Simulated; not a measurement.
# BGePH2F at 3 levels of theory: results, times and hardware

BGePH2F has 6 atoms, and is taken here with a charge of +1 and with spin multiplicity 1. A run at the CCSD(T)/def2-TZVP level (159 basis functions) took 56 s, on 2 threads of an Intel Xeon at 2.5 GHz (Skylake/Cascade Lake). Every run below took under a minute.

Neighbour distances include: Ge–P 2.30 Å, B–P 1.92 Å, B–F 1.36 Å, P–H 1.42 Å. Single points, computed with an electronic-structure code. Hardware for each run: 2 threads of an Intel Xeon at 2.5 GHz (Skylake/Cascade Lake).

| Method | Basis | Energy (hartree) | Correlation energy (hartree) | HOMO–LUMO gap (eV) | Wall time | Notes |
| --- | --- | --- | --- | --- | --- | --- |
| PBE0 | def2-TZVPD (192 functions) | −2543.53892 | – | 4.22 | 17 s | also forces |
| CCSD(T) | def2-TZVP (159 functions) | −2541.97315 | −0.74418 | – | 56 s | 16 frozen orbitals |

No ratio is drawn from the two times, since the runs differ in settings.

Another geometry was used too. Neighbour distances include: Ge–P 2.30 Å, B–P 1.86 Å, B–F 1.38 Å, P–H 1.39 Å. Single point, computed with an electronic-structure code. Settings: def2-SVP (88 functions); no search from other starts. r²SCAN-D4 took 5.4 s on 2 threads of an Intel Xeon at 2.5 GHz (Skylake/Cascade Lake). Result: energy −2543.43759 hartree.

The CCSD(T)/def2-TZVP run was launched with `dft run input.yaml --threads 2 --pin off --max-ram 4350MiB --events-out events.jsonl --progress --plain --runs-dir runs`.

Each time is the wall time of a single run on a host shared with other jobs, which makes it rough. The program was a development build of December 2026, and later builds may differ in speed. Unless noted, its times include a search for a lower state from other starts. Results belong to these settings; their convergence is not shown here.
